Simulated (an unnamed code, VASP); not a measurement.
# ZnBr2: results and run times by method

The system is a slab of composition ZnBr2. A run at the HSE06 level (3 atoms, 6×6×1 k mesh) needed 23 s in the unnamed code, on one NVIDIA H100 GPU and 2 threads of an AMD EPYC 7R13 (Zen 3).

Cell: 3 atoms, edges of 3.756, 3.756 and 29.485 Å, angles of 90°, 90° and 120°. Single points with forces, stress and bands on a path, computed with the unnamed code. Settings: no spin polarisation.

| Method | Basis | k mesh | Gap (eV) | Largest force (eV/Å) | Wall time | Hardware | Notes |
| --- | --- | --- | --- | --- | --- | --- | --- |
| PBE | PAW, 420 eV | 12×12×1 | 3.53 | 0.176 | 6.0 s | 2 threads, AMD EPYC 7R13 (Zen 3) |  |
| r²SCAN | PAW, 500 eV | 12×12×1 | 4.09 | 0.004 | 9.8 s | 2 threads, AMD EPYC 7R13 (Zen 3) |  |
| HSE06 | PAW, 420 eV | 6×6×1 | 4.84 | 0.018 | 23 s | 1 × NVIDIA H100 + 2 threads, AMD EPYC 7R13 (Zen 3) | also fields on a grid |
| PBE0 | PAW, 420 eV | 6×6×1 | 5.55 | 0.009 | 25 s | 1 × NVIDIA H100 + 2 threads, AMD EPYC 7R13 (Zen 3) | also fields on a grid |

No ratio to PBE is drawn for r²SCAN, HSE06 or PBE0, since the runs differ in hardware or settings.

Another structure of this composition, at the start: 3 atoms, edges of 3.796, 3.796 and 29.485 Å, angles of 90°, 90° and 120°. Relaxations of the atoms and part of the cell, computed with the unnamed code. Settings: a 12×12×1 k mesh; no spin polarisation. Hardware for each run: one NVIDIA H100 GPU and 2 threads of an AMD EPYC 7R13 (Zen 3).

| Method | Basis | Gap (eV) | Wall time |
| --- | --- | --- | --- |
| LDA | PAW, 420 eV | 3.39 | 4.5 s |
| r²SCAN | PAW, 500 eV | 4.09 | 7.5 s |

No ratio is drawn from the two times, since the runs differ in settings.

Cell: 3 atoms, edges of 3.756, 3.756 and 29.485 Å, angles of 90°, 90° and 120°. Single points with forces and stress, computed with VASP 6.6.1. Settings: no spin polarisation. Each run used 1 MPI rank on an Intel Xeon.

| Method | Basis | k mesh | Gap (eV) | Largest force (eV/Å) | Notes |
| --- | --- | --- | --- | --- | --- |
| PBE | PAW (Br, Zn), 400 eV | 12×12×1 | 3.53 | 0.192 | also fields on a grid |
| r²SCAN | PAW (Br, Zn), 440 eV | 12×12×1 | 4.08 | 0.008 |  |
| PBE0 | PAW (Br, Zn), 400 eV | 6×6×1 | 5.55 | 0.017 | also fields on a grid |

The starting cell is the same as just above. Relaxation of the atoms and part of the cell, computed with the unnamed code. Settings: plane waves to 420 eV with PAW; a 6×6×1 k mesh; no spin polarisation. HSE06 took 83 s on one NVIDIA H100 GPU and 2 threads of an AMD EPYC 7R13 (Zen 3). Result: gap 4.84 eV.

Each step of the PBE0 (VASP) run was launched with `mpirun -np 1 vasp_std > vasp.out`.

Times are wall-clock times, each measured once on a host shared with other jobs, which makes it rough. Other jobs may have used the GPU too. The unnamed code was a development build of December 2026, and later builds may differ in speed. Gaps lie between the cell's highest filled and lowest empty level on the k mesh. The results hold for the settings shown, and need not be converged.
